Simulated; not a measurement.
SiNH2Se: results and run times by method

SiNH2Se (SMILES N[Si]=[Se]) has 5 atoms, and is taken here as neutral and with spin multiplicity 2. A run at the CCSD(T)/def2-SVP level (74 basis functions) finished in 18 s, on 1 thread of an Intel Xeon Platinum 8259CL (Cascade Lake). Every run below took under a minute.

Neighbour distances: Si–Se 2.14 Å, Si–N 1.72 Å, N–H 1.02 Å. Single points, run with an electronic-structure code. Settings: unrestricted. Hardware for each run: 1 thread of an Intel Xeon Platinum 8259CL (Cascade Lake).

Method   Basis                       Energy (hartree)  Correlation energy (hartree)  Dipole (D)  Wall time  Notes
PBE0     def2-TZVPD (155 functions)  −2746.58647       –                             3.73        14 s       also forces
MP2      def2-TZVPP (149 functions)  −2745.01906       −0.56791                      –           21 s       15 frozen orbitals
CCSD(T)  def2-SVP (74 functions)     −2744.48864       −0.50926                      –           18 s       15 frozen orbitals

No ratio to PBE0/def2-TZVPD is drawn for MP2/def2-TZVPP or CCSD(T)/def2-SVP, since the runs differ in settings.

Another geometry was used too. Neighbour distances: Si–Se 2.15 Å, Si–N 1.70 Å, N–H 1.01 Å. Single point, computed with an electronic-structure code. Settings: def2-SVP (74 functions); unrestricted; no search from other starts. r²SCAN-D4 took 3.3 s on 1 thread of an Intel Xeon Platinum 8259CL (Cascade Lake). Result: energy −2746.53186 hartree.

The CCSD(T)/def2-SVP run was launched with:
    dft run input.yaml --threads 1 --pin off --max-ram 2610MiB --events-out events.jsonl --progress --plain --runs-dir runs

Times are wall-clock times, each measured once on a shared host, where other jobs can slow it. The program was a development build of December 2026, and later builds may differ in speed. Unless noted, its times include a search for a lower state from other starts. The results hold for the settings shown, and need not be converged.
